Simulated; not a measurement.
# Timings for BGeHF: PBE, CCSDT(Q) and more

BGeHF has 4 atoms, and is taken here as neutral and with spin multiplicity 4, which need not be its ground state. A run at the CCSDT(Q)/cc-pVDZ level (60 basis functions) finished in 2.7 min, on 1 thread of an Intel Xeon. Every run below took under five minutes.

Neighbour distances: B–Ge 1.93 Å, B–F 1.30 Å, Ge–H 1.86 Å, B–H 1.37 Å. Single points, computed with an electronic-structure code. Each one ran with 1 thread of an Intel Xeon.

| Method | Basis | Energy (hartree) | Correlation energy (hartree) | Wall time | Notes |
| --- | --- | --- | --- | --- | --- |
| PBE | cc-pVDZ (60 functions) | −2201.67880 | – | 2.2 s | unrestricted |
| revPBE | cc-pVDZ (60 functions) | −2201.93098 | – | 2.2 s | unrestricted |
| B97M-V | cc-pVDZ (60 functions) | −2201.70089 | – | 7.5 s | unrestricted |
| r²SCAN | cc-pVDZ (60 functions) | −2202.05830 | – | 4.7 s | unrestricted |
| HF | cc-pVDZ (60 functions) | −2199.91327 | – | 4.4 s | unrestricted |
| B3LYP | cc-pVDZ (60 functions) | −2202.17053 | – | 2.8 s | unrestricted |
| PBE0 | cc-pVDZ (60 functions) | −2201.73335 | – | 2.5 s | unrestricted |
| ωB97M-V | cc-pVDZ (60 functions) | −2201.96532 | – | 11 s | unrestricted |
| B2PLYP | cc-pVDZ (60 functions) | −2201.59884 | – | 3.8 s | 16 frozen orbitals; unrestricted |
| RPA@PBE | cc-pVDZ (60 functions) | −2200.40857 | −0.53328 | 3.9 s | 16 frozen orbitals; unrestricted |
| FIC-NEVPT4(SD)(7,8) | STO-3G (29 functions) | −2174.64590 | – | 4.6 s | frozen core; restricted open-shell |
| CCSD | cc-pVDZ (60 functions) | −2200.25957 | −0.34630 | 13 s | 16 frozen orbitals; unrestricted |
| CCSD(T) | cc-pVDZ (60 functions) | −2200.26921 | −0.35594 | 14 s | 16 frozen orbitals; unrestricted |
| CCSDT(Q) | cc-pVDZ (60 functions) | −2200.27133 | −0.35806 | 2.7 min | 16 frozen orbitals; unrestricted |

No ratio to PBE/cc-pVDZ is drawn for the higher levels, because of different settings or searches for a lower state. CCSDT(Q)/cc-pVDZ lies 2.12 millihartree below CCSD(T)/cc-pVDZ.

The CCSDT(Q)/cc-pVDZ run was launched with `dft run in.yaml --threads 1 --pin off --events-out ev --progress --plain --max-ram 2393MiB`.

Times are wall-clock times, each measured once on a host shared with other jobs, which makes it rough. The program was a development build of December 2026, and later builds may differ in speed. Unless noted, its times include a search for a lower state from other starts. Results belong to these settings; their convergence is not shown here.
